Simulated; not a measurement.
# C3H7O: results and run times by method

C3H7O has 11 atoms, and is taken here as neutral and with spin multiplicity 2. A run at the CCSD(T)/def2-TZVPP level took 26 s, on 8 threads of an Intel Xeon Platinum 8488C (Sapphire Rapids). Every run below took under a minute.

Neighbour distances: C–O 1.36 Å, C–C 1.53 Å, C–H 1.10 to 1.12 Å. Single points, run with an electronic-structure code. Settings: def2-TZVPP; unrestricted. Each run used 8 threads of an Intel Xeon Platinum 8488C (Sapphire Rapids).

| Method | Energy (hartree) | Dipole (D) | Wall time | Notes |
| --- | --- | --- | --- | --- |
| LDA | −192.08602 | 2.37 | 1.6 s | also forces |
| PBE-D4 | −193.52049 | 2.16 | 2.3 s | also forces |
| B97M-V | −193.74288 | 1.98 | 8.5 s | also forces |
| r²SCAN-D4 | −193.65417 | 2.08 | 4.5 s | also forces |
| B3LYP-D4 | −193.78170 | 2.10 | 2.9 s | also forces |
| PBE0-D4 | −193.54090 | 2.05 | 2.7 s | also forces |
| ωB97M-V | −193.66692 | 2.05 | 6.5 s | also forces |
| PBE-QIDH | −193.50484 | – | 3.5 s |  |
| MP2 | −193.29023 | – | 3.5 s |  |
| CCSD(T) | −193.36764 | – | 26 s |  |

No ratio to PBE-D4 is drawn for the higher levels, because of different settings or searches for a lower state.

The CCSD(T) run was launched with `dft run input.yaml --threads 8 --pin off --max-ram 18432MiB --backend cpu --events-out ev --progress --plain --runs-dir out`.

Each time is the wall time of a single run on a host shared with other jobs, which makes it rough. The program was a development build of December 2026, and later builds may differ in speed. Unless noted, its times include a search for a lower state from other starts. The results hold for the settings shown, and need not be converged.
